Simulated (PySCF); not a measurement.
# What ωB97X and PBE0 cost for C3H11BGeO2

C3H11BGeO2 (SMILES CO[B](OC)[GeH2][CH3]) has 18 atoms, and is taken here as neutral and with spin multiplicity 1. An NMR calculation at the PBE0/def2-SVPD level (252 basis functions) finished in 42 s in PySCF, on 1 thread of an Arm Neoverse V2. Every run below took under a minute.

Neighbour distances include: Ge–C 1.97 Å, B–Ge 2.04 Å, C–O 1.40 to 1.41 Å, B–O 1.34 to 1.35 Å. NMR calculations, computed with PySCF 2.14.0 (with in-house routines). Settings: density fitting. Hardware for each run: 1 thread of an Arm Neoverse V2.
- PBE0 (def2-SVPD, 252 functions; also field gradients): 42 s; mean C shielding 163.1 ppm, mean H shielding 28.98 ppm, HOMO–LUMO gap 7.96 eV
- ωB97X (def2-SVP, 171 functions): 32 s; mean C shielding 167.6 ppm, mean H shielding 29.20 ppm, HOMO–LUMO gap 12.59 eV

No cost ratio is given, since the runs differ in settings.

Each time is the wall time of a single run on a shared host, where other jobs can slow it. The results hold for the settings shown, and need not be converged.
